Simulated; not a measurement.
Timings for BiBr3: PBE, CCSD(T) and more

BiBr3 has 4 atoms, and is taken here with a charge of +1 and with spin multiplicity 2. A run at the CCSD(T)/def2-TZVPP level (194 basis functions) took 59 s, on one NVIDIA H100 GPU and 2 threads of an AMD EPYC 7R13 (Zen 3). Every run below took under five minutes.

Neighbour distances: Bi–Br 2.58 Å. Single points, computed with an electronic-structure code. Settings: unrestricted; core potential.

Method     Basis                       Energy (hartree)  Correlation energy (hartree)  Wall time  Hardware                                            Notes
PBE-D4     def2-TZVPP (194 functions)  −7935.78068       –                             54 s       2 threads, AMD EPYC 7R13 (Zen 3)
r²SCAN-D4  def2-TZVPP (194 functions)  −7936.95046       –                             84 s       2 threads, AMD EPYC 7R13 (Zen 3)
B3LYP-D4   def2-TZVPP (194 functions)  −7937.05525       –                             68 s       2 threads, AMD EPYC 7R13 (Zen 3)
PBE0-D4    def2-TZVPP (194 functions)  −7936.00095       –                             63 s       2 threads, AMD EPYC 7R13 (Zen 3)
ωB97M-V    def2-TZVPP (194 functions)  −7936.37382       –                             83 s       2 threads, AMD EPYC 7R13 (Zen 3)
B2PLYP     def2-TZVPP (194 functions)  −7935.50553       –                             77 s       2 threads, AMD EPYC 7R13 (Zen 3)                    31 frozen orbitals
MP2        def2-QZVPP (349 functions)  −7933.03413       −2.28796                      58 s       1 × NVIDIA H100 + 2 threads, AMD EPYC 7R13 (Zen 3)  31 frozen orbitals
CCSD(T)    def2-TZVPP (194 functions)  −7931.84055       −1.24578                      59 s       1 × NVIDIA H100 + 2 threads, AMD EPYC 7R13 (Zen 3)  31 frozen orbitals

No ratio to PBE-D4/def2-TZVPP is drawn for the higher levels, because of different hardware or settings or searches for a lower state. The T1 diagnostic reaches 0.049, so coupled cluster is less dependable here than usual.

The CCSD(T)/def2-TZVPP run was launched with:
    dft run in.yaml --threads 2 --pin off --events-out ev --progress --plain --max-ram 22528MiB --backend cuda --devices 0, --max-vram 18GiB

Times are wall-clock times, each measured once on a shared host, where other jobs can slow it. Other jobs may have used the GPU too. The times of the program are those of a development build of December 2026. Unless noted, its times include a search for a lower state from other starts. Results belong to these settings; their convergence is not shown here.
